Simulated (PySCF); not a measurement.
# The cost of calculations on PH4O

PH4O (SMILES O[PH3+]) has 6 atoms, and is taken here with a charge of +1 and with spin multiplicity 1. A run at the CCSD(T)/ma-def2-TZVP level (100 basis functions) finished in 17 s in PySCF, on 1 thread of an Arm Neoverse V2. Every run below took under a minute.

Neighbour distances: P–O 1.57 Å, P–H 1.40 to 1.41 Å, O–H 0.97 Å. Single points, run with PySCF 2.14.0 (with in-house routines). Each one ran with 1 thread of an Arm Neoverse V2.
- HF (ma-def2-TZVP, 100 functions; density fitting): 0.29 s; energy −417.72974 hartree, HOMO–LUMO gap 17.00 eV
- ωB97X-D3(BJ) (def2-TZVP, 92 functions; density fitting): 1.1 s; energy −418.78260 hartree, HOMO–LUMO gap 14.41 eV
- MP2 (ma-def2-TZVP, 100 functions; 6 frozen orbitals): 1.3 s; energy −418.10899 hartree, correlation energy −0.37920 hartree
- CCSD(T) (ma-def2-TZVP, 100 functions; 6 frozen orbitals): 17 s; energy −418.14816 hartree, correlation energy −0.41836 hartree

No ratio to HF/ma-def2-TZVP is drawn for ωB97X-D3(BJ)/def2-TZVP, MP2/ma-def2-TZVP or CCSD(T)/ma-def2-TZVP, since the runs differ in settings. MP2/ma-def2-TZVP gives 91 % of the correlation energy of CCSD(T)/ma-def2-TZVP.

Times are wall-clock times, each measured once on a shared host, where other jobs can slow it. The results hold for the settings shown, and need not be converged.
